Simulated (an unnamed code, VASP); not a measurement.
Timings for SrSb2O4: PBEsol and r²SCAN

The system is a crystal of composition SrSb2O4. A relaxation of cell and atoms at the r²SCAN+rVV10 level (7 atoms, 8×8×8 k mesh) finished in 2.1 min in the unnamed code, on 4 threads of an Arm Neoverse V1.

Starting cell: 7 atoms, space group R-3m, edges of 10.259 Å, angles of 21.7°, 18.46 Å³ per atom. Relaxation of cell and atoms, run with the unnamed code. Further output: fields on a grid. Settings: plane waves to 500 eV with PAW; an 8×8×8 k mesh; no spin polarisation. r²SCAN+rVV10 took 2.1 min on 4 threads of an Arm Neoverse V1. Result: relaxed volume 18.07 Å³/atom, gap 2.34 eV.

The cell is the same as at the start above. Single point with forces, stress and fields on a grid, computed with VASP 6.6.1. Settings: plane waves to 600 eV with PAW (O, Sb, Sr_sv); a 6×6×6 k mesh; no spin polarisation; PBEsol. Result: gap 2.12 eV, pressure 0.2 GPa, largest force 0.199 eV/Å.

The r²SCAN+rVV10 run was launched with:
    dft run input.yaml --threads 4 --pin off --max-ram 4608MiB --backend cpu --events-out ev --progress --plain --runs-dir out

Times are wall-clock times, each measured once on a shared host, where other jobs can slow it. The times of the unnamed code are those of a development build of December 2026. Gaps are read on the k mesh, which can miss the band edges. The results hold for the settings shown, and need not be converged.
